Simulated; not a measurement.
# What PBE and HSE06 cost for Al48BiHO71

The system is a supercell of composition Al48BiHO71. A run at the HSE06 level (121 atoms, 1×1×1 shifted k mesh) finished in 37 s, on one NVIDIA H100 GPU and 4 threads of an AMD EPYC 7R13 (Zen 3). Every run below took under a minute.

Cell: 121 atoms, edges of 9.548, 9.548 and 13.014 Å, angles of 90°, 90° and 120°, 8.49 Å³ per atom. Single points with forces, populations and analysis of states, computed with an electronic-structure code. Settings: a 1×1×1 shifted k mesh; no spin polarisation; symmetry off. Each run used one NVIDIA H100 GPU and 4 threads of an AMD EPYC 7R13 (Zen 3).
- PBE (plane waves to 420 eV with PAW): 3.7 s; gap 3.26 eV, largest force 0.090 eV/Å
- r²SCAN (plane waves to 500 eV with PAW): 6.7 s; gap 3.66 eV, largest force 0.326 eV/Å
- HSE06 (plane waves to 420 eV with PAW; also fields on a grid): 37 s; gap 4.40 eV, largest force 0.383 eV/Å

No ratio to PBE is drawn for r²SCAN or HSE06, since the runs differ in settings. From PBE to HSE06 the gap goes from 3.26 to 4.40 eV.

The HSE06 run was launched with `dft run in.yaml --threads 4 --pin off --max-ram 38950MiB --runs-dir r --events-out ev --progress --plain --backend cuda --devices 0, --max-vram 37GiB`.

Times are wall-clock times, each measured once on a shared host, where other jobs can slow it. Other jobs may have used the GPU too. The program was a development build of December 2026, and later builds may differ in speed. Gaps lie between the cell's highest filled and lowest empty level on the k mesh. The 1×1×1 mesh is coarse, and a denser one would cost more. Results belong to these settings; their convergence is not shown here.
